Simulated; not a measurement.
# How long does PBE0 take for CHBClGa?

CHBClGa (SMILES B#[C][GaH][Cl]) has 5 atoms, and is taken here as neutral and with spin multiplicity 1. A geometry optimisation at the PBE0-D4/def2-TZVP level (153 basis functions) finished in 1.8 min, on 2 threads of an Arm Neoverse V1. Every run below took under five minutes.

Neighbour distances at the start: Ga–Cl 2.08 Å, Ga–C 1.95 Å, B–C 1.31 Å, Ga–H 1.57 Å. Geometry optimisations, computed with an electronic-structure code.

| Method | Basis | Energy (hartree) | Dipole (D) | Wall time | Hardware |
| --- | --- | --- | --- | --- | --- |
| HF | def2-SVP (83 functions) | −2445.26004 | 3.05 | 12 s | 1 thread, AMD EPYC 9R45 (Zen 5) |
| PBE0-D4 | def2-TZVP (153 functions) | −2448.10613 | 3.20 | 1.8 min | 2 threads, Arm Neoverse V1 |

No cost ratio is given, since the runs differ in hardware and settings.

The PBE0-D4/def2-TZVP run was launched with `dft run in.yaml --threads 2 --pin off --events-out ev --progress --plain --max-ram 4352MiB`.

Each time is the wall time of a single run on a host shared with other jobs, which makes it rough. The times of the program are those of a development build of December 2026. Unless noted, its times include a search for a lower state from other starts. The results hold for the settings shown, and need not be converged.
